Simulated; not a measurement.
CH5ClSiTe at 11 levels of theory: results, times and hardware

CH5ClSiTe (SMILES [SiH3][Te]CCl) has 9 atoms, and is taken here as neutral and with spin multiplicity 1. A run at the CCSD(T)/def2-TZVPP level (235 basis functions) took 2.9 min, on 4 threads of an Arm Neoverse V1. Every run below took under five minutes.

Neighbour distances include: Si–Te 2.49 Å, C–Te 2.16 Å, C–Cl 1.76 Å, Si–H 1.48 to 1.49 Å. Single points, run with an electronic-structure code. Settings: core potential. Each run used 4 threads of an Arm Neoverse V1.

Method      Basis                       Energy (hartree)  Correlation energy (hartree)  HOMO–LUMO gap (eV)  Dipole (D)  Wall time  Notes
LDA         def2-TZVPP (235 functions)  −1055.43793       –                             3.31                –           1.9 s
revPBE-D4   def2-TZVPP (235 functions)  −1058.78431       –                             3.40                –           2.2 s
B97M-V      def2-TZVPP (235 functions)  −1058.66614       –                             3.77                –           10 s
r²SCAN-D4   def2-TZVPP (235 functions)  −1058.89514       –                             3.76                1.79        5.5 s      also forces
HSE06-D4    def2-TZVPP (235 functions)  −1058.54757       –                             4.46                –           3.8 s
PBE0-D4     def2-TZVPP (235 functions)  −1058.56668       –                             5.22                –           3.4 s
r²SCANh-D4  def2-TZVPP (235 functions)  −1058.87965       –                             4.44                –           6.0 s
B2PLYP      def2-TZVPP (235 functions)  −1058.40277       –                             –                   –           6.0 s      15 frozen orbitals
MP2         def2-QZVPP (429 functions)  −1057.43826       −1.16001                      –                   –           20 s       15 frozen orbitals
RPA@PBE     def2-TZVPP (235 functions)  −1057.65533       −1.45628                      –                   –           6.0 s      15 frozen orbitals
CCSD(T)     def2-TZVPP (235 functions)  −1057.26684       −1.01419                      –                   –           2.9 min    15 frozen orbitals

On like hardware and at like settings, B2PLYP/def2-TZVPP took about 3.1 times as long as LDA/def2-TZVPP, RPA@PBE/def2-TZVPP about 3.2 times and CCSD(T)/def2-TZVPP about 90 times. No ratio to LDA/def2-TZVPP is drawn for r²SCAN-D4/def2-TZVPP or MP2/def2-QZVPP, since the runs differ in settings.

Each time is the wall time of a single run on a host shared with other jobs, which makes it rough. The times of the program are those of a development build of December 2026. Unless noted, its times include a search for a lower state from other starts. Results belong to these settings; their convergence is not shown here.
